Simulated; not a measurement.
# Timings for C3H11ClSi2: r²SCAN, CCSD(T) and more

C3H11ClSi2 (SMILES C[SiH2]CC[SiH2]Cl) has 17 atoms, and is taken here as neutral and with spin multiplicity 1. A run at the CCSD(T)/def2-SVP level (151 basis functions) needed 38 s, on 2 threads of an Intel Xeon at 2.7 GHz. Every run below took under a minute.

Neighbour distances include: Si–Cl 2.09 Å, Si–C 1.88 to 1.89 Å, C–C 1.54 Å, Si–H 1.49 to 1.50 Å. Single points, run with an electronic-structure code. Each one ran with 2 threads of an Intel Xeon at 2.7 GHz.

| Method | Basis | Energy (hartree) | Correlation energy (hartree) | Wall time | Notes |
| --- | --- | --- | --- | --- | --- |
| MP2 | def2-TZVPP (373 functions) | −1158.49461 | −0.97110 | 19 s | 18 frozen orbitals |
| CCSD(T) | def2-SVP (151 functions) | −1157.90773 | −0.87834 | 38 s | 18 frozen orbitals |

No ratio is drawn from the two times, since the runs differ in settings.

Another geometry was used too. Neighbour distances include: Si–Cl 2.02 Å, Si–C 1.90 to 1.91 Å, C–C 1.53 Å, Si–H 1.46 to 1.47 Å. Single point, run with an electronic-structure code. Settings: def2-SVP (151 functions); no search from other starts. r²SCAN-D4 took 2.8 s on 2 threads of an Intel Xeon at 2.7 GHz. Result: energy −1159.61236 hartree.

The CCSD(T)/def2-SVP run was launched with `dft run input.yaml --threads 2 --pin off --max-ram 5220MiB --events-out events.jsonl --progress --plain --runs-dir runs`.

Times are wall-clock times, each measured once on a shared host, where other jobs can slow it. The times of the program are those of a development build of December 2026. Unless noted, its times include a search for a lower state from other starts. The results hold for the settings shown, and need not be converged.
